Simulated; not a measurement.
# CdO: results and run times by method

The system is a crystal of composition CdO. A run at the r²SCAN level (12 atoms, 6×6×6 k mesh) finished in 60 s, on 4 threads of an Arm Neoverse V2. Every run below took under five minutes.

Cell: 12 atoms, space group Pm-3n, edges of 6.288 Å, angles of 90°, 20.72 Å³ per atom. Single points with forces and stress, computed with an electronic-structure code. Settings: no spin polarisation. Each one ran with 4 threads of an Arm Neoverse V2.
- PBE (plane waves to 420 eV with PAW; 4×4×4 mesh): 3.3 s; gap 0.31 eV, pressure 0.0 GPa
- r²SCAN (plane waves to 500 eV with PAW; 6×6×6 mesh; also bands on a path, DOS, populations and fields on a grid): 60 s; gap 0.60 eV, pressure −2.8 GPa

No ratio is drawn from the two times, since the runs differ in settings.

The r²SCAN run was launched with `dft run input.yaml --threads 4 --pin off --max-ram 8192MiB --backend cpu --events-out ev --progress --plain --runs-dir out`.

Each time is the wall time of a single run on a shared host, where other jobs can slow it. The times of the program are those of a development build of December 2026. Gaps are read on the k mesh, which can miss the band edges. The results hold for the settings shown, and need not be converged.
